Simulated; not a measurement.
# How long does r²SCAN take for C4H5Li?

C4H5Li has 10 atoms, and is taken here as neutral and with spin multiplicity 1. A run at the r²SCAN-D4/def2-SVP level (90 basis functions) needed 1.8 s, on 2 threads of an Arm Neoverse V1. Every run below took under ten seconds.

Neighbour distances: C–C 1.20 to 1.41 Å, Li–C 2.18 to 2.38 Å, C–H 1.05 to 1.08 Å, Li–H 1.39 Å. Single points, run with an electronic-structure code. Each one ran with 2 threads of an Arm Neoverse V1.
- r²SCAN-D4 (def2-SVP, 90 functions; no search from other starts): 1.8 s; energy −162.58403 hartree
- HF (STO-3G, 30 functions): 0.12 s; energy −159.71048 hartree

No cost ratio is given, since the runs differ in settings.

The r²SCAN-D4/def2-SVP run was launched with `dft run input.yaml --threads 2 --pin off --max-ram 4350MiB --events-out events.jsonl --progress --plain --runs-dir runs`.

Times are wall-clock times, each measured once on a shared host, where other jobs can slow it. The program was a development build of December 2026, and later builds may differ in speed. Unless noted, its times include a search for a lower state from other starts. Results belong to these settings; their convergence is not shown here.
